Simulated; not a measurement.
# The cost of calculations on Ga2AsP

The system is a crystal of composition Ga2AsP. A run at the HSE06 level (8 atoms, 4×4×4 k mesh) finished in 3.3 min, on 4 threads of an Arm Neoverse V2.

Cell: 8 atoms, space group I-42d, edges of 6.803 Å, angles of 131.8°, 131.8° and 70.6°, 21.44 Å³ per atom. Single points with forces, stress and bands on a path, run with an electronic-structure code. Settings: no spin polarisation. Each one ran with 4 threads of an Arm Neoverse V2.
- PBE (plane waves to 420 eV with PAW; 6×6×6 mesh): 17 s; gap 1.13 eV, pressure 2.6 GPa, largest force 0.053 eV/Å
- r²SCAN (plane waves to 500 eV with PAW; 6×6×6 mesh; also fields on a grid): 20 s; gap 1.65 eV, pressure 0.0 GPa, largest force 0.002 eV/Å
- HSE06 (plane waves to 420 eV with PAW; 4×4×4 mesh; also fields on a grid): 3.3 min; gap 2.06 eV, pressure 0.6 GPa, largest force 0.003 eV/Å
- PBE0 (plane waves to 420 eV with PAW; 4×4×4 mesh): 3.3 min; gap 2.66 eV, pressure 0.4 GPa, largest force 0.003 eV/Å

No ratio to PBE is drawn for r²SCAN, HSE06 or PBE0, since the runs differ in settings.

Starting cell: 8 atoms, space group I-42d, edges of 6.884 Å, angles of 131.8°, 131.8° and 70.6°, 22.22 Å³ per atom. Relaxation of cell and atoms, computed with an electronic-structure code. Settings: plane waves to 500 eV with PAW; a 6×6×6 k mesh; no spin polarisation. r²SCAN took 54 s on 4 threads of an Arm Neoverse V2. Result: relaxed volume 21.44 Å³/atom, gap 1.65 eV.

The HSE06 run was launched with `dft run input.yaml --threads 4 --pin off --max-ram 6451MiB --backend cpu --events-out ev --progress --plain --runs-dir out`.

Each time is the wall time of a single run on a shared host, where other jobs can slow it. The program was a development build of December 2026, and later builds may differ in speed. Gaps are read on the k mesh, which can miss the band edges. The results hold for the settings shown, and need not be converged.
